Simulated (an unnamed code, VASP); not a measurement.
# TiRh: results and run times by method

The system is a crystal of composition TiRh. A relaxation of cell and atoms at the HSE06 level (2 atoms, 5×5×5 k mesh) needed 44 s in the unnamed code, on one NVIDIA H100 GPU and 2 threads of an AMD EPYC 7R13 (Zen 3).

Starting cell: 2 atoms, space group Pm-3m, edges of 3.115 Å, angles of 90°, 15.12 Å³ per atom. Relaxations of cell and atoms, run with the unnamed code. Settings: no spin polarisation.

| Method | Basis | k mesh | Relaxed volume (Å³/atom) | Gap (eV) | Wall time | Hardware | Notes |
| --- | --- | --- | --- | --- | --- | --- | --- |
| PBE | PAW, 420 eV | 9×9×9 | 15.05 | none | 5.2 s | 2 threads, Arm Neoverse N1 |  |
| r²SCAN | PAW, 500 eV | 12×12×12 | 14.76 | none | 15 s | 2 threads, Arm Neoverse V1 |  |
| HF | PAW, 420 eV | 5×5×5 | 14.95 | none | 56 s | 1 × NVIDIA H100 + 2 threads, AMD EPYC 7R13 (Zen 3) | also fields on a grid |
| HSE06 | PAW, 420 eV | 5×5×5 | 14.54 | none | 44 s | 1 × NVIDIA H100 + 2 threads, AMD EPYC 7R13 (Zen 3) | also fields on a grid |
| PBE0 | PAW, 420 eV | 5×5×5 | 14.52 | none | 43 s | 1 × NVIDIA H100 + 2 threads, AMD EPYC 7R13 (Zen 3) |  |
| PBEsol0 | PAW, 420 eV | 5×5×5 | 14.16 | none | 52 s | 1 × NVIDIA H100 + 2 threads, AMD EPYC 7R13 (Zen 3) | also fields on a grid |

No ratio to PBE is drawn for the higher levels, since the runs differ in hardware and settings.

The cell is the same as at the start above. Single points, run with VASP 6.6.1. Settings: a 6×6×6 k mesh; no spin polarisation.

| Method | Basis | Gap (eV) | Pressure (GPa) |
| --- | --- | --- | --- |
| PBE | PAW (Rh_pv, Ti_sv), 520 eV | none | −0.7 |
| r²SCAN | PAW (Rh_pv, Ti_sv), 550 eV | none | −3.3 |
| PBE0 | PAW (Rh_pv, Ti_sv), 400 eV | none | −7.4 |

Each step of the PBE0 (VASP) run was launched with `mpirun -np 1 vasp_std > vasp.out`.

Each time is the wall time of a single run on a host shared with other jobs, which makes it rough. Other jobs may have used the GPU too. The times of the unnamed code are those of a development build of December 2026. Results belong to these settings; their convergence is not shown here.
